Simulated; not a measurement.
C5H9NO at 3 levels of theory: results, times and hardware

C5H9NO (SMILES NC1CC=C(O)C1) has 16 atoms, and is taken here as neutral and with spin multiplicity 1. A run at the CCSD(T)/def2-SVP level (143 basis functions) took 60 s, on 2 threads of an Arm Neoverse V2. Every run below took under five minutes.

Neighbour distances include: C–O 1.36 Å, C–N 1.46 Å, C–C 1.36 to 1.55 Å, O–H 0.98 Å. Single points, run with an electronic-structure code. Each run used 2 threads of an Arm Neoverse V2.

Method   Basis                       Energy (hartree)  Correlation energy (hartree)  Wall time  Notes
MP2      def2-TZVPP (343 functions)  −325.26737        −1.27904                      17 s       7 frozen orbitals
CCSD(T)  def2-SVP (143 functions)    −324.75465        −1.13460                      60 s       7 frozen orbitals

No cost ratio is given, since the runs differ in settings.

Another geometry was used too. Neighbour distances include: C–O 1.36 Å, C–N 1.45 Å, C–C 1.33 to 1.55 Å, O–H 0.96 Å. Single point, computed with an electronic-structure code. Settings: def2-SVP (143 functions); no search from other starts. r²SCAN-D4 took 3.6 s on 2 threads of an Arm Neoverse V2. Result: energy −325.47115 hartree, HOMO–LUMO gap 5.68 eV.

The CCSD(T)/def2-SVP run was launched with:
    dft run input.yaml --threads 2 --pin off --max-ram 5220MiB --events-out events.jsonl --progress --plain --runs-dir runs

Times are wall-clock times, each measured once on a shared host, where other jobs can slow it. The program was a development build of December 2026, and later builds may differ in speed. Unless noted, its times include a search for a lower state from other starts. The results hold for the settings shown, and need not be converged.
